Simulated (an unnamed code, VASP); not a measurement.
# Pb5 at 2 levels of theory: results, times and hardware

The system is a slab of composition Pb5. A run at the r²SCAN+rVV10 level (5 atoms, 12×12×1 k mesh) finished in 70 s in the unnamed code, on 4 threads of an AMD EPYC (Zen 3).

Starting cell: 5 atoms, edges of 3.489, 3.489 and 26.395 Å, angles of 90°, 90° and 120°. Relaxation of the atoms, computed with VASP 6.6.1. Settings: plane waves to 520 eV with PAW (Pb_d); a 12×12×1 k mesh; no spin polarisation; PBEsol with 2 MPI ranks on an AMD EPYC 9R45 (Zen 5). Result: no gap.

Another structure of this composition: 5 atoms, edges of 3.560, 3.560 and 29.747 Å, angles of 90°, 90° and 120°. Single point with forces and fields on a grid, run with the unnamed code. Settings: plane waves to 500 eV with PAW (an earlier set); a 12×12×1 k mesh; no spin polarisation. r²SCAN+rVV10 took 70 s on 4 threads of an AMD EPYC (Zen 3). Result: no gap, largest force 0.065 eV/Å.

The r²SCAN+rVV10 run was launched with `dft run input.yaml --threads 4 --pin off --max-ram 10240MiB --backend cpu --events-out ev --progress --plain --runs-dir out`.

Each time is the wall time of a single run on a shared host, where other jobs can slow it. The times of the unnamed code are those of a development build of December 2026. The results hold for the settings shown, and need not be converged.
